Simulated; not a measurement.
# CH4FNOZn at 8 levels of theory: results, times and hardware

CH4FNOZn has 9 atoms, and is taken here with a charge of +1 and with spin multiplicity 2. A run at the CCSD(T)/def2-TZVPP level (244 basis functions) finished in 14 s, on one NVIDIA H100 GPU and 2 threads of an AMD EPYC 7R13 (Zen 3). Every run below took under a minute.

Neighbour distances include: Zn–O 1.81 Å, Zn–N 1.81 Å, C–F 1.43 Å, C–O 1.34 Å. Single points, computed with an electronic-structure code. Settings: unrestricted.

| Method | Basis | Energy (hartree) | Correlation energy (hartree) | Wall time | Hardware | Notes |
| --- | --- | --- | --- | --- | --- | --- |
| PBE-D4 | def2-TZVPP (244 functions) | −2048.99736 | – | 12 s | 2 threads, AMD EPYC 7R13 (Zen 3) |  |
| r²SCAN-D4 | def2-TZVPP (244 functions) | −2049.40272 | – | 20 s | 2 threads, AMD EPYC 7R13 (Zen 3) |  |
| B3LYP-D4 | def2-TZVPP (244 functions) | −2049.59509 | – | 9.5 s | 2 threads, AMD EPYC 7R13 (Zen 3) |  |
| PBE0-D4 | def2-TZVPP (244 functions) | −2049.00161 | – | 9.0 s | 2 threads, AMD EPYC 7R13 (Zen 3) |  |
| ωB97M-V | def2-TZVPP (244 functions) | −2049.33727 | – | 40 s | 2 threads, AMD EPYC 7R13 (Zen 3) |  |
| B2PLYP | def2-TZVPP (244 functions) | −2049.06562 | – | 23 s | 2 threads, AMD EPYC 7R13 (Zen 3) | 13 frozen orbitals |
| MP2 | def2-QZVPP (448 functions) | −2048.06940 | −1.41959 | 10 s | 1 × NVIDIA H100 + 2 threads, AMD EPYC 7R13 (Zen 3) | 13 frozen orbitals |
| CCSD(T) | def2-TZVPP (244 functions) | −2047.93373 | −1.33964 | 14 s | 1 × NVIDIA H100 + 2 threads, AMD EPYC 7R13 (Zen 3) | 13 frozen orbitals |

No ratio to PBE-D4/def2-TZVPP is drawn for the higher levels, because of different hardware or settings or searches for a lower state.

The CCSD(T)/def2-TZVPP run was launched with `dft run in.yaml --threads 2 --pin off --events-out ev --progress --plain --max-ram 20480MiB --backend cuda --devices 0, --max-vram 18GiB`.

Times are wall-clock times, each measured once on a shared host, where other jobs can slow it. Other jobs may have used the GPU too. The program was a development build of December 2026, and later builds may differ in speed. Unless noted, its times include a search for a lower state from other starts. The results hold for the settings shown, and need not be converged.
